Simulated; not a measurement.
# Timings for Y3InO6: PBEsol and HSE06

The system is a periodic cell of composition Y3InO6. A run at the HSE06 level (80 atoms, 1×1×1 shifted k mesh) finished in 24 s, on one NVIDIA GB200 GPU and 8 threads of an Arm Neoverse V2. Every run below took under a minute.

Cell: 80 atoms, space group Pcca, edges of 10.459 Å, angles of 90°, 14.30 Å³ per atom. Single point with forces, populations and analysis of states, computed with an electronic-structure code. Settings: plane waves to 420 eV with PAW; a 1×1×1 shifted k mesh; no spin polarisation; symmetry off. HSE06 took 24 s on one NVIDIA GB200 GPU and 8 threads of an Arm Neoverse V2. Result: gap 5.10 eV, largest force 0.162 eV/Å.

Starting cell: 80 atoms, space group P1, edges of 10.448 Å, angles of 90°, 14.26 Å³ per atom. Relaxation of the atoms and part of the cell, run with an electronic-structure code. Further output: populations. Settings: plane waves to 420 eV with PAW; a 1×1×1 shifted k mesh; no spin polarisation; symmetry off. PBEsol took 4.7 s on one NVIDIA GB200 GPU and 8 threads of an Arm Neoverse V2. Result: relaxed volume 14.30 Å³/atom, gap 3.47 eV.

The HSE06 run was launched with `dft run in.yaml --threads 8 --pin off --max-ram 118750MiB --runs-dir r --events-out ev --progress --plain --backend cuda --devices 0, --max-vram 170GiB`.

Each time is the wall time of a single run on a shared host, where other jobs can slow it. Other jobs may have used the GPU too. The times of the program are those of a development build of December 2026. Gaps are read on the k mesh, which can miss the band edges. Results belong to these settings; their convergence is not shown here.
